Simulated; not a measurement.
# Timings for C6H9NO: r²SCAN, CCSD(T) and more

C6H9NO (SMILES CC(O)=NC1C=CC1) has 17 atoms, and is taken here as neutral and with spin multiplicity 1. A run at the CCSD(T)/def2-SVP level (157 basis functions) needed 1.7 min, on 2 threads of an Arm Neoverse V2. Every run below took under five minutes.

Neighbour distances include: C–O 1.36 Å, C–N 1.27 to 1.44 Å, C–C 1.35 to 1.58 Å, O–H 0.97 Å. Single points, computed with an electronic-structure code. Hardware for each run: 2 threads of an Arm Neoverse V2.

| Method | Basis | Energy (hartree) | Correlation energy (hartree) | Wall time | Notes |
| --- | --- | --- | --- | --- | --- |
| MP2 | def2-TZVPP (374 functions) | −363.24769 | −1.42153 | 23 s | 8 frozen orbitals |
| CCSD(T) | def2-SVP (157 functions) | −362.68047 | −1.26450 | 1.7 min | 8 frozen orbitals |

No cost ratio is given, since the runs differ in settings.

Another geometry was used too. Neighbour distances include: C–O 1.36 Å, C–N 1.26 to 1.44 Å, C–C 1.33 to 1.56 Å, O–H 0.97 Å. Single point, computed with an electronic-structure code. Settings: def2-SVP (157 functions); no search from other starts. r²SCAN-D4 took 4.2 s on 2 threads of an Arm Neoverse V2. Result: energy −363.48445 hartree, HOMO–LUMO gap 5.11 eV.

The CCSD(T)/def2-SVP run was launched with `dft run input.yaml --threads 2 --pin off --max-ram 5220MiB --events-out events.jsonl --progress --plain --runs-dir runs`.

Times are wall-clock times, each measured once on a shared host, where other jobs can slow it. The times of the program are those of a development build of December 2026. Unless noted, its times include a search for a lower state from other starts. The results hold for the settings shown, and need not be converged.
